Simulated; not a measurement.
# Timings for Pr3Hf: PBE and r²SCAN

The system is a crystal of composition Pr3Hf. A run at the r²SCAN level (4 atoms, 4×4×4 k mesh) took 3.4 min, on 2 threads of an Intel Xeon at 2.7 GHz. Every run below took under five minutes.

Cell: 4 atoms, space group Pm-3m, edges of 5.030 Å, angles of 90°, 31.81 Å³ per atom. Single points with forces and stress, computed with an electronic-structure code. Settings: a 4×4×4 k mesh. Each one ran with 2 threads of an Intel Xeon at 2.7 GHz.

| Method | Basis | Gap (eV) | Pressure (GPa) | Net moment (μB) | Wall time | Notes |
| --- | --- | --- | --- | --- | --- | --- |
| PBE | PAW, 420 eV | none | −3.2 | 6.97 | 26 s | spin-polarised; also bands on a path |
| r²SCAN | PAW, 500 eV | none | −1.8 | – | 3.4 min | noncollinear spin |

No ratio is drawn from the two times, since the runs differ in settings.

The r²SCAN run was launched with `dft run input.yaml --threads 2 --pin off --max-ram 5632MiB --backend cpu --events-out ev --progress --plain --runs-dir out`.

Times are wall-clock times, each measured once on a shared host, where other jobs can slow it. The times of the program are those of a development build of December 2026. With spin, its times can include a search for a lower state. Some runs may not have reached the lowest state. Results belong to these settings; their convergence is not shown here.
